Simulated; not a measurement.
# C5H7ClO: results and run times by method

C5H7ClO (SMILES O=CC1CC(Cl)C1) has 14 atoms, and is taken here as neutral and with spin multiplicity 1. A run at the CCSD(T)/def2-SVP level (137 basis functions) finished in 70 s, on 2 threads of an Intel Xeon at 2.5 GHz (Skylake/Cascade Lake). Every run below took under five minutes.

Neighbour distances: C–Cl 1.80 Å, C–O 1.21 Å, C–C 1.51 to 1.57 Å, C–H 1.10 to 1.12 Å. Single points, computed with an electronic-structure code. Each one ran with 2 threads of an Intel Xeon at 2.5 GHz (Skylake/Cascade Lake).

| Method | Basis | Energy (hartree) | Correlation energy (hartree) | Wall time | Notes |
| --- | --- | --- | --- | --- | --- |
| MP2 | def2-TZVPP (326 functions) | −729.09980 | −1.24366 | 36 s | 11 frozen orbitals |
| CCSD(T) | def2-SVP (137 functions) | −728.48380 | −1.08996 | 70 s | 11 frozen orbitals |

No ratio is drawn from the two times, since the runs differ in settings.

Another geometry was used too. Neighbour distances: C–Cl 1.78 Å, C–O 1.20 Å, C–C 1.50 to 1.55 Å, C–H 1.09 to 1.11 Å. Single point, run with an electronic-structure code. Settings: def2-SVP (137 functions); no search from other starts. r²SCAN-D4 took 4.8 s on 2 threads of an Intel Xeon at 2.5 GHz (Skylake/Cascade Lake). Result: energy −729.60365 hartree, HOMO–LUMO gap 4.58 eV.

The CCSD(T)/def2-SVP run was launched with `dft run input.yaml --threads 2 --pin off --max-ram 5220MiB --events-out events.jsonl --progress --plain --runs-dir runs`.

Times are wall-clock times, each measured once on a host shared with other jobs, which makes it rough. The times of the program are those of a development build of December 2026. Unless noted, its times include a search for a lower state from other starts. Results belong to these settings; their convergence is not shown here.
